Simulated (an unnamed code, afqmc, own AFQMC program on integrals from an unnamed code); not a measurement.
# What PBE and CCSD(T) cost for C2H9FGeN2Si

C2H9FGeN2Si has 16 atoms, and is taken here as neutral and with spin multiplicity 1. A run at the CCSD(T)/def2-TZVPP level (371 basis functions) needed 12 s in the unnamed code, on one NVIDIA H100 GPU and 2 threads of an AMD EPYC 7R13 (Zen 3).

Neighbour distances include: Ge–N 1.84 Å, Ge–C 1.95 Å, Si–F 1.64 Å, Si–N 1.71 Å. Single points, run with the unnamed code.

| Method | Basis | Energy (hartree) | Correlation energy (hartree) | Wall time | Hardware | Notes |
| --- | --- | --- | --- | --- | --- | --- |
| PBE | def2-TZVP (294 functions) | −2656.88709 | – | 2.8 s | 1 × NVIDIA H100 + 1 thread, AMD EPYC 7R13 (Zen 3) | unrestricted |
| r²SCAN | def2-TZVP (294 functions) | −2657.51095 | – | 3.6 s | 1 × NVIDIA H100 + 1 thread, AMD EPYC 7R13 (Zen 3) | unrestricted |
| HF | def2-SVP (165 functions) | −2653.12397 | – | 2.4 s | 1 × NVIDIA H100 + 2 threads, AMD EPYC 7R13 (Zen 3) | unrestricted |
| B3LYP | def2-TZVP (294 functions) | −2657.77073 | – | 3.1 s | 1 × NVIDIA H100 + 1 thread, AMD EPYC 7R13 (Zen 3) | unrestricted |
| PBE0 | def2-TZVP (294 functions) | −2656.98899 | – | 3.2 s | 1 × NVIDIA H100 + 1 thread, AMD EPYC 7R13 (Zen 3) | unrestricted |
| ωB97M-V | def2-TZVP (294 functions) | −2657.45174 | – | 6.0 s | 1 × NVIDIA H100 + 1 thread, AMD EPYC 7R13 (Zen 3) | unrestricted |
| B2PLYP | def2-TZVP (294 functions) | −2656.94512 | – | 3.6 s | 1 × NVIDIA H100 + 1 thread, AMD EPYC 7R13 (Zen 3) | 24 frozen orbitals; unrestricted |
| MP2 | def2-QZVPP (714 functions) | −2655.24903 | −1.33195 | 7.5 s | 1 × NVIDIA H100 + 2 threads, AMD EPYC 7R13 (Zen 3) | 24 frozen orbitals |
| CCSD(T) | def2-TZVPP (371 functions) | −2655.19403 | −1.34193 | 12 s | 1 × NVIDIA H100 + 2 threads, AMD EPYC 7R13 (Zen 3) | 24 frozen orbitals |

No ratio to PBE/def2-TZVP is drawn for the higher levels, because of different hardware or settings or searches for a lower state.

The geometry is the same as above. Single point, computed with afqmc (an in-house AFQMC program). Settings: def2-SVP (165 functions); 42 correlated electrons; integrals made beforehand. AFQMC/HF (phaseless, with the HF trial state; statistical error 1.82 millihartree) result: energy −2654.20627 hartree.

The CCSD(T)/def2-TZVPP run was launched with `dft run in.yaml --threads 2 --pin off --events-out ev --progress --plain --max-ram 34560MiB --backend cuda --devices 0, --max-vram 37GiB`.

Times are wall-clock times, each measured once on a shared host, where other jobs can slow it. Other jobs may have used the GPU too. The unnamed code was a development build of December 2026, and later builds may differ in speed. Unless noted, its times include a search for a lower state from other starts. Results belong to these settings; their convergence is not shown here.
